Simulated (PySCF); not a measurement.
# YbOF2 at 4 levels of theory: results, times and hardware

YbOF2 has 4 atoms, and is taken here with a charge of −1 and with spin multiplicity 1. A run at the B3LYP level (75 basis functions) took 2.4 s in PySCF, on 2 threads of an Arm Neoverse V1, building on an earlier run. Every run below took under ten seconds.

Neighbour distances: Yb–F 2.07 Å, Yb–O 1.89 Å. Single points with forces, computed with PySCF 2.14.0. Settings: Yb lcecp-1-SVP with ECP59, O def2-SVP, F def2-SVP (75 functions); density fitting; 13 f electrons in the core, outside the multiplicity; started from an earlier run. Hardware for each run: 2 threads of an Arm Neoverse V1.

| Method | Energy (hartree) | HOMO–LUMO gap (eV) | Wall time |
| --- | --- | --- | --- |
| PBE | −314.08560 | 1.77 | 2.7 s |
| revPBE | −314.28188 | 1.82 | 2.8 s |
| B3LYP | −314.35616 | 3.25 | 2.4 s |
| PBE0 | −314.05576 | 3.83 | 2.3 s |

No ratio to PBE is drawn for B3LYP or PBE0, because of a start from an earlier run. The highest filled level lies above zero in at least one run, where the extra charge is then held only by the finite basis.

The B3LYP run was launched with `OMP_NUM_THREADS=2 python run.py`.

Times are wall-clock times, each measured once on a shared host, where other jobs can slow it. The results hold for the settings shown, and need not be converged.
